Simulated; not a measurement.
# FeB6: results and run times by method

FeB6 has 7 atoms, and is taken here with a charge of −1 and with spin multiplicity 2. A run at the MP2/def2-TZVPD level (270 basis functions) needed 29 s, on 4 threads of an Intel Xeon 6975P-C (Granite Rapids), building on an earlier run.

Neighbour distances: Fe–B 1.94 to 2.36 Å, B–B 1.54 to 1.79 Å. Single points, computed with an electronic-structure code. Settings: def2-TZVPD (270 functions); unrestricted; no search from other starts; started from an earlier run. Each run used 4 threads of an Intel Xeon 6975P-C (Granite Rapids).
- BLYP-D4: 14 s; energy −1412.71726 hartree
- revPBE-D4: 14 s; energy −1412.60059 hartree
- r²SCAN-D4: 19 s; energy −1412.57358 hartree
- PBE0-D4: 23 s; energy −1412.21669 hartree
- ωB97X-V: 2.0 min; energy −1412.42269 hartree
- MP2 (11 frozen orbitals): 29 s; energy −1411.26758 hartree, correlation energy −1.03925 hartree

No ratio to BLYP-D4 is drawn for the higher levels, because of a start from an earlier run. ⟨S²⟩ of the unrestricted determinant reaches 3.99, against 0.75 for a pure spin state.

The MP2 run was launched with `dft run in.yaml --threads 4 --pin off --events-out ev --progress --plain --max-ram 4787MiB`.

Times are wall-clock times, each measured once on a host shared with other jobs, which makes it rough. The program was a development build of December 2026, and later builds may differ in speed. Results belong to these settings; their convergence is not shown here.
